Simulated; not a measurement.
# How long does r²SCAN take for InSi2H4O?

InSi2H4O has 8 atoms, and is taken here with a charge of +1 and with spin multiplicity 1. A run at the r²SCAN-D4/def2-SVP level (96 basis functions) finished in 2.7 s, on 1 thread of an Intel Xeon Platinum 8488C (Sapphire Rapids). Every run below took under ten seconds.

Neighbour distances: In–Si 3.10 Å, In–O 2.52 Å, Si–O 1.53 Å, Si–H 1.45 to 1.49 Å. Single points, run with an electronic-structure code. Each run used 1 thread of an Intel Xeon Platinum 8488C (Sapphire Rapids).
- r²SCAN-D4 (def2-SVP, 96 functions; no search from other starts; core potential): 2.7 s; energy −846.20506 hartree, HOMO–LUMO gap 1.89 eV
- HF (STO-3G, 54 functions): 0.93 s; energy −6330.00717 hartree

No ratio is drawn from the two times, since the runs differ in settings.

The r²SCAN-D4/def2-SVP run was launched with `dft run input.yaml --threads 1 --pin off --max-ram 2610MiB --events-out events.jsonl --progress --plain --runs-dir runs`.

Each time is the wall time of a single run on a host shared with other jobs, which makes it rough. The times of the program are those of a development build of December 2026. Unless noted, its times include a search for a lower state from other starts. The results hold for the settings shown, and need not be converged.
